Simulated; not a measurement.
# Mg2O2 at 11 levels of theory: results, times and hardware

Mg2O2 has 4 atoms, and is taken here as neutral and with spin multiplicity 5, which need not be its ground state. A run at the CCSD(T)/def2-TZVPP level (126 basis functions) finished in 18 s, on 4 threads of an Arm Neoverse V2, building on an earlier run. Every run below took under a minute.

Neighbour distances: Mg–Mg 3.31 Å, Mg–O 1.93 to 2.06 Å. Single points, run with an electronic-structure code. Settings: unrestricted; no search from other starts. Each run used 4 threads of an Arm Neoverse V2.

| Method | Basis | Energy (hartree) | Correlation energy (hartree) | Wall time | Notes |
| --- | --- | --- | --- | --- | --- |
| LDA | def2-TZVP (126 functions) | −547.63822 | – | 0.91 s | started from an earlier run |
| PBE-D4 | def2-TZVP (126 functions) | −550.20464 | – | 1.6 s | started from an earlier run |
| B97M-V | def2-TZVP (126 functions) | −550.45451 | – | 12 s | started from an earlier run |
| r²SCAN-D4 | def2-TZVP (126 functions) | −550.48198 | – | 6.0 s | started from an earlier run |
| HF | 6-31G (44 functions) | −548.90167 | – | 0.30 s |  |
| BHLYP-D4 | def2-TZVP (126 functions) | −550.53307 | – | 4.0 s | started from an earlier run |
| r²SCANh-D4 | def2-TZVP (126 functions) | −550.46424 | – | 6.5 s | started from an earlier run |
| ωB97X-V | def2-TZVP (126 functions) | −550.45596 | – | 13 s | started from an earlier run |
| MP2 | def2-TZVP (126 functions) | −549.75415 | −0.74251 | 1.0 s | 4 frozen orbitals; started from an earlier run |
| RPA@PBE | def2-TZVP (126 functions) | −550.19310 | −1.30891 | 2.0 s | 4 frozen orbitals; started from an earlier run |
| CCSD(T) | def2-TZVPP (126 functions) | −549.81233 | −0.80070 | 18 s | 4 frozen orbitals; started from an earlier run |

No ratio to PBE-D4/def2-TZVP is drawn for the higher levels, because of different settings or a start from an earlier run.

The CCSD(T)/def2-TZVPP run was launched with `dft run in.yaml --threads 4 --pin off --events-out ev --progress --plain --max-ram 3916MiB`.

Times are wall-clock times, each measured once on a shared host, where other jobs can slow it. The program was a development build of December 2026, and later builds may differ in speed. Results belong to these settings; their convergence is not shown here.
